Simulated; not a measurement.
# LiCrP2HO7 at 2 levels of theory: results, times and hardware

The system is a periodic cell of composition LiCrP2HO7. A run at the r²SCAN level (24 atoms, 6×6×5 k mesh) needed 5.5 min, on 1 thread of an Intel Xeon 6975P-C (Granite Rapids).

Cell: 24 atoms, space group P-1, edges of 6.440, 6.588 and 7.027 Å, angles of 91.8°, 97.4° and 110°, 11.54 Å³ per atom. Single points with forces, stress, populations and field gradients, computed with an electronic-structure code. Settings: a 6×6×5 k mesh; no spin polarisation. Hardware for each run: 1 thread of an Intel Xeon 6975P-C (Granite Rapids).

| Method | Basis | Gap (eV) | Pressure (GPa) | Largest force (eV/Å) | Wall time |
| --- | --- | --- | --- | --- | --- |
| PBE | PAW, 420 eV | none | −2.6 | 1.036 | 2.5 min |
| r²SCAN | PAW, 500 eV | 0.35 | −7.2 | 0.625 | 5.5 min |

No cost ratio is given, since the runs differ in settings. The forces show that the atoms are well away from equilibrium.

The r²SCAN run was launched with `dft run input.yaml --threads 1 --pin off --max-ram 2560MiB --backend cpu --events-out ev --progress --plain --runs-dir out`.

Times are wall-clock times, each measured once on a shared host, where other jobs can slow it. The program was a development build of December 2026, and later builds may differ in speed. Gaps are read on the k mesh, which can miss the band edges. The results hold for the settings shown, and need not be converged.
